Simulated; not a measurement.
# What PBE and r²SCAN cost for CsHg2

The system is a crystal of composition CsHg2. A run at the r²SCAN level (6 atoms, 10×10×10 k mesh) finished in 9.0 min, on 1 thread of an Intel Xeon Platinum 8375C (Ice Lake).

Cell: 6 atoms, space group I4_1/amd, edges of 10.213 Å, angles of 149.9°, 149.9° and 43.1°, 44.55 Å³ per atom. Single points with forces, stress, bands on a path, DOS, Bader charges, populations and fields on a grid, computed with an electronic-structure code. Settings: a 10×10×10 k mesh; no spin polarisation. Each run used 1 thread of an Intel Xeon Platinum 8375C (Ice Lake).

| Method | Basis | Gap (eV) | Pressure (GPa) | Largest force (eV/Å) | Wall time |
| --- | --- | --- | --- | --- | --- |
| PBE | PAW, 420 eV | none | 0.0 | 0.001 | 4.7 min |
| r²SCAN | PAW, 500 eV | none | −0.8 | 0.008 | 9.0 min |

No cost ratio is given, since the runs differ in settings.

The r²SCAN run was launched with `dft run input.yaml --threads 1 --pin off --max-ram 2560MiB --backend cpu --events-out ev --progress --plain --runs-dir out`.

Each time is the wall time of a single run on a shared host, where other jobs can slow it. The times of the program are those of a development build of December 2026. The results hold for the settings shown, and need not be converged.
